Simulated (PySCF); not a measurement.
# C6H8F3P: results and run times by method

C6H8F3P (SMILES CC1=CP1CCC(F)(F)F) has 18 atoms, and is taken here as neutral and with spin multiplicity 1. An NMR calculation at the PBE0/pcSseg-1 level (217 basis functions) finished in 33 s in PySCF, on 1 thread of an Arm Neoverse V2.

Neighbour distances: C–P 1.83 to 1.88 Å, C–F 1.34 Å, C–C 1.31 to 1.52 Å, C–H 1.09 to 1.10 Å. NMR calculations, run with PySCF 2.14.0 (with in-house routines). Settings: pcSseg-1 (217 functions); density fitting. Each one ran with 1 thread of an Arm Neoverse V2.
- KT3: 45 s; mean C shielding 108.4 ppm, mean H shielding 28.94 ppm, HOMO–LUMO gap 4.45 eV
- PBE0 (continuum solvent, chloroform): 33 s; mean C shielding 106.4 ppm, mean H shielding 28.70 ppm, HOMO–LUMO gap 6.57 eV

No cost ratio is given, since the runs differ in settings.

Times are wall-clock times, each measured once on a shared host, where other jobs can slow it. Results belong to these settings; their convergence is not shown here.
